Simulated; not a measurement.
# GeH4SO at 11 levels of theory: results, times and hardware

GeH4SO has 7 atoms, and is taken here as neutral and with spin multiplicity 1. A run at the CCSD(T)/def2-TZVPP level (177 basis functions) finished in 37 s, on 2 threads of an Intel Xeon Platinum 8488C (Sapphire Rapids).

Neighbour distances: Ge–S 2.06 Å, Ge–O 2.18 Å, Ge–H 1.54 to 1.55 Å, O–H 0.97 Å. Single points, run with an electronic-structure code. Hardware for each run: 2 threads of an Intel Xeon Platinum 8488C (Sapphire Rapids).

| Method | Basis | Energy (hartree) | Correlation energy (hartree) | HOMO–LUMO gap (eV) | Wall time | Notes |
| --- | --- | --- | --- | --- | --- | --- |
| LDA | def2-TZVPP (177 functions) | −2547.78978 | – | – | 0.95 s |  |
| PBE-D4 | def2-TZVPP (177 functions) | −2552.31933 | – | – | 1.4 s |  |
| B97M-V | def2-TZVPP (177 functions) | −2552.37334 | – | – | 4.7 s |  |
| r²SCAN-D4 | def2-TZVPP (177 functions) | −2552.81134 | – | – | 2.5 s |  |
| B3LYP-D4 | def2-TZVPP (177 functions) | −2552.95868 | – | – | 2.3 s |  |
| PBE0-D4 | def2-TZVPP (177 functions) | −2552.40457 | – | 5.13 | 2.4 s |  |
| ωB97M-V | def2-TZVPP (177 functions) | −2552.71322 | – | – | 6.0 s |  |
| B2PLYP | def2-TZVPP (177 functions) | −2552.33697 | – | – | 3.7 s | 15 frozen orbitals |
| MP2 | def2-QZVPP (336 functions) | −2551.18991 | −0.98640 | – | 13 s | 15 frozen orbitals |
| RPA@PBE | def2-TZVPP (177 functions) | −2551.18603 | −1.09631 | – | 3.5 s | 15 frozen orbitals |
| CCSD(T) | def2-TZVPP (177 functions) | −2550.88455 | −0.73837 | – | 37 s | 15 frozen orbitals |

On like hardware and at like settings, B2PLYP/def2-TZVPP took about 2.6 times as long as PBE-D4/def2-TZVPP, RPA@PBE/def2-TZVPP about 2.4 times and CCSD(T)/def2-TZVPP about 25 times. No ratio to PBE-D4/def2-TZVPP is drawn for MP2/def2-QZVPP, since the runs differ in settings.

The CCSD(T)/def2-TZVPP run was launched with `dft run in.yaml --threads 2 --pin off --events-out ev --progress --plain --max-ram 4352MiB`.

Each time is the wall time of a single run on a host shared with other jobs, which makes it rough. The program was a development build of December 2026, and later builds may differ in speed. Unless noted, its times include a search for a lower state from other starts. The results hold for the settings shown, and need not be converged.
